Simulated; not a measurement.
# MnIn31O48: results and run times by method

The system is a supercell of composition MnIn31O48 with a charge of +2 per cell. A run at the HSE06 level (80 atoms, 1×1×1 shifted k mesh) finished in 51 s, on one NVIDIA GB200 GPU and 8 threads of an Arm Neoverse V2. Every run below took under a minute.

Cell: 80 atoms, edges of 10.161 Å, angles of 90°, 13.12 Å³ per atom. Single point with forces, populations and analysis of states, computed with an electronic-structure code. Settings: plane waves to 420 eV with PAW; a 1×1×1 shifted k mesh; spin-polarised; symmetry off. HSE06 took 51 s on one NVIDIA GB200 GPU and 8 threads of an Arm Neoverse V2. Result: gap 1.26 eV, largest force 0.222 eV/Å, net moment 2.00 μB.

Starting cell: 80 atoms, edges of 10.161 Å, angles of 90°, 13.12 Å³ per atom. Its atoms' positions may differ from those above. Relaxation of the atoms, computed with an electronic-structure code. Further output: populations. Settings: plane waves to 420 eV with PAW; a 1×1×1 shifted k mesh; no spin polarisation; symmetry off. PBEsol took 7.8 s on one NVIDIA GB200 GPU and 8 threads of an Arm Neoverse V2. Result: gap 0.02 eV.

The HSE06 run was launched with `dft run in.yaml --threads 8 --pin off --max-ram 118750MiB --runs-dir r --events-out ev --progress --plain --backend cuda --devices 0, --max-vram 170GiB`.

Times are wall-clock times, each measured once on a host shared with other jobs, which makes it rough. Other jobs may have used the GPU too. The times of the program are those of a development build of December 2026. With spin, its times can include a search for a lower state. Gaps lie between the cell's highest filled and lowest empty level on the k mesh. The results hold for the settings shown, and need not be converged.
